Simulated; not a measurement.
# How long does CCSD(T) take for C6H6F2O?

C6H6F2O (SMILES C#CC(C)=C(O)C(F)F) has 15 atoms, and is taken here as neutral and with spin multiplicity 1. A run at the CCSD(T)/def2-SVP level (156 basis functions) needed 3.6 min, on 2 threads of an Arm Neoverse N1. Every run below took under five minutes.

Neighbour distances include: C–F 1.37 Å, C–O 1.35 Å, C–C 1.23 to 1.51 Å, O–H 0.99 Å. Single points, computed with an electronic-structure code. Each run used 2 threads of an Arm Neoverse N1.

| Method | Basis | Energy (hartree) | Correlation energy (hartree) | Wall time | Notes |
| --- | --- | --- | --- | --- | --- |
| MP2 | def2-TZVPP (363 functions) | −506.24582 | −1.69234 | 41 s | 9 frozen orbitals |
| CCSD(T) | def2-SVP (156 functions) | −505.39506 | −1.43805 | 3.6 min | 9 frozen orbitals |

No ratio is drawn from the two times, since the runs differ in settings.

Another geometry was used too. Neighbour distances include: C–F 1.36 Å, C–O 1.36 Å, C–C 1.20 to 1.51 Å, O–H 0.97 Å. Single point, computed with an electronic-structure code. Settings: def2-SVP (156 functions); no search from other starts. r²SCAN-D4 took 6.6 s on 2 threads of an Arm Neoverse N1. Result: energy −506.42512 hartree, HOMO–LUMO gap 4.06 eV.

The CCSD(T)/def2-SVP run was launched with `dft run input.yaml --threads 2 --pin off --max-ram 5220MiB --events-out events.jsonl --progress --plain --runs-dir runs`.

Each time is the wall time of a single run on a host shared with other jobs, which makes it rough. The program was a development build of December 2026, and later builds may differ in speed. Unless noted, its times include a search for a lower state from other starts. The results hold for the settings shown, and need not be converged.
